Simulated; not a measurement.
InBr: results and run times by method

InBr has 2 atoms, and is taken here with a charge of +1 and with spin multiplicity 2. A run at the CCSD(T)/def2-QZVPP level (158 basis functions) finished in 99 s, on 2 threads of an Arm Neoverse N1. Every run below took under five minutes.

Neighbour distances: In–Br 2.46 Å. Single points, computed with an electronic-structure code. Settings: unrestricted; core potential. Each one ran with 2 threads of an Arm Neoverse N1.

Method     Basis                       Energy (hartree)  Correlation energy (hartree)  Wall time  Notes
LDA        def2-TZVPP                  −2760.15491       –                             3.0 s
PBE-D4     def2-TZVPP                  −2763.65949       –                             6.2 s
r²SCAN-D4  def2-TZVPP                  −2764.09337       –                             17 s
B3LYP-D4   def2-TZVPP                  −2764.13817       –                             5.1 s
PBE0-D4    def2-SVP (58 functions)     −2763.42396       –                             2.3 s
ωB97M-V    def2-TZVPP                  −2763.84148       –                             19 s
B2PLYP     def2-TZVPP                  −2763.44454       –                             15 s       13 frozen orbitals
CCSD(T)    def2-TZVPP                  −2761.93713       −0.51856                      23 s       13 frozen orbitals
CCSD(T)    def2-QZVPP (158 functions)  −2762.45134       −0.98232                      99 s       13 frozen orbitals

No ratio to PBE-D4/def2-TZVPP is drawn for the higher levels, because of different settings or searches for a lower state.

The CCSD(T)/def2-QZVPP run was launched with:
    dft run input.yaml --threads 2 --pin off --max-ram 5120MiB --backend cpu --events-out ev --progress --plain --runs-dir out

Each time is the wall time of a single run on a host shared with other jobs, which makes it rough. The times of the program are those of a development build of December 2026. Unless noted, its times include a search for a lower state from other starts. The results hold for the settings shown, and need not be converged.
